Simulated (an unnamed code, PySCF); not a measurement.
What CCSD(T) cost for CH3Cl3OSn

CH3Cl3OSn (SMILES C[O][Sn]([Cl])([Cl])[Cl]) has 9 atoms, and is taken here as neutral and with spin multiplicity 1. A run at the CCSD(T)/def2-TZVPP level (280 basis functions) finished in 11 min in the unnamed code, on 4 threads of an Arm Neoverse V1.

Neighbour distances: Sn–Cl 2.28 to 2.30 Å, Sn–O 1.93 Å, C–O 1.42 Å, C–H 1.09 to 1.10 Å. Single points, run with the unnamed code. Settings: core potential. Each run used 4 threads of an Arm Neoverse V1.

Method        Basis                       Energy (hartree)  Correlation energy (hartree)  HOMO–LUMO gap (eV)  Dipole (D)  Wall time  Notes
LDA           def2-TZVPP (280 functions)  −1704.56714       –                             3.30                –           2.1 s
revPBE-D4     def2-TZVPP (280 functions)  −1710.04685       –                             3.53                –           3.4 s
B97M-V        def2-TZVPP (280 functions)  −1709.89754       –                             4.23                –           16 s
r²SCAN-D4     def2-TZVPP (280 functions)  −1710.20638       –                             4.01                1.61        9.0 s      also forces
CAM-B3LYP-D4  def2-TZVPP (280 functions)  −1710.25851       –                             8.47                –           7.5 s
HSE06-D4      def2-TZVPP (280 functions)  −1709.67320       –                             5.21                –           7.5 s
PBE0-D4       def2-TZVPP (280 functions)  −1709.70367       –                             5.99                –           6.5 s
B2PLYP        def2-TZVPP (280 functions)  −1709.58898       –                             –                   –           11 s       21 frozen orbitals
MP2           def2-QZVPP (496 functions)  −1708.20272       −1.58978                      –                   –           34 s       21 frozen orbitals
RPA@PBE       def2-TZVPP (280 functions)  −1708.48133       −2.00274                      –                   –           9.5 s      21 frozen orbitals
CCSD(T)       def2-TZVPP (280 functions)  −1707.95133       −1.38584                      –                   –           11 min     21 frozen orbitals

At the same numerical settings on the same kind of machine, B2PLYP/def2-TZVPP took about 5.0 times as long as LDA/def2-TZVPP, RPA@PBE/def2-TZVPP about 4.5 times and CCSD(T)/def2-TZVPP about 310 times. No ratio to LDA/def2-TZVPP is drawn for r²SCAN-D4/def2-TZVPP or MP2/def2-QZVPP, since the runs differ in settings.

Neighbour distances: Sn–Cl 2.28 to 2.30 Å, Sn–O 1.93 Å, C–O 1.42 Å, C–H 1.09 to 1.10 Å. Single points, computed with PySCF 2.14.0. Settings: density fitting; core potential. Hardware for each run: 2 threads of an Intel Xeon 6975P-C (Granite Rapids).

Method     Basis                       Energy (hartree)  Correlation energy (hartree)  HOMO–LUMO gap (eV)  Dipole (D)  Notes
PBE-D4     def2-TZVPP (280 functions)  −1709.58114       –                             3.47                1.56
r²SCAN-D4  def2-TZVPP (280 functions)  −1710.20664       –                             4.01                1.60
ωB97M-V    def2-TZVPP (280 functions)  −1710.11688       –                             10.46               1.48
B2PLYP     def2-TZVPP (280 functions)  −1709.58890       –                             –                   –           21 frozen orbitals
MP2        def2-TZVPP (280 functions)  −1707.85059       −1.28532                      –                   –           21 frozen orbitals
CCSD(T)    def2-SVP (123 functions)    −1706.83679       −0.90119                      –                   –           21 frozen orbitals

The CCSD(T)/def2-TZVPP run was launched with:
    dft run in.yaml --threads 4 --pin off --events-out ev --progress --plain --max-ram 11315MiB

Times are wall-clock times, each measured once on a host shared with other jobs, which makes it rough. The unnamed code was a development build of December 2026, and later builds may differ in speed. Unless noted, its times include a search for a lower state from other starts. The results hold for the settings shown, and need not be converged.
